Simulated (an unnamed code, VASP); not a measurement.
# How long does r²SCAN take for Mn3O4?

The system is a crystal of composition Mn3O4. A run at the r²SCAN level (14 atoms, 5×5×5 k mesh) took 49 min in VASP, with 1 MPI rank on an Intel Xeon.

Cell: 14 atoms, space group I4_1/amd, edges of 6.237 Å, angles of 125°, 125° and 81.6°, 11.21 Å³ per atom. Single points with forces, stress and populations, computed with VASP 6.6.1. Settings: a 5×5×5 k mesh; spin-polarised. Each run used 1 MPI rank on an Intel Xeon.
- LDA (plane waves to 600 eV with PAW (Mn_pv, O); also fields on a grid): 34 min; gap 0.29 eV, pressure −12.5 GPa, largest force 0.429 eV/Å, net moment 10.00 μB
- r²SCAN (plane waves to 660 eV with PAW (Mn_pv, O)): 49 min; gap 0.73 eV, pressure 0.1 GPa, largest force 0.357 eV/Å, net moment 16.00 μB

No ratio is drawn from the two times, since the runs differ in settings. The time of r²SCAN includes a first step with PBE, which took 19 min.

Starting cell: 14 atoms, space group I4_1/amd, edges of 6.251 Å, angles of 124.9°, 124.9° and 81.7°, 11.30 Å³ per atom. Relaxation of cell and atoms, computed with the unnamed code. Further output: populations. Settings: plane waves to 500 eV with PAW; a 6×6×6 k mesh; spin-polarised; started from an earlier run. r²SCAN result: relaxed volume 11.10 Å³/atom, gap 1.00 eV, net moment 6.00 μB.

Each step of the r²SCAN (VASP) run was launched with `mpirun -np 1 vasp_std > vasp.out`.

Times are wall-clock times, each measured once on a host shared with other jobs, which makes it rough. The unnamed code was a development build of December 2026. Gaps are read on the k mesh, which can miss the band edges. The results hold for the settings shown, and need not be converged.
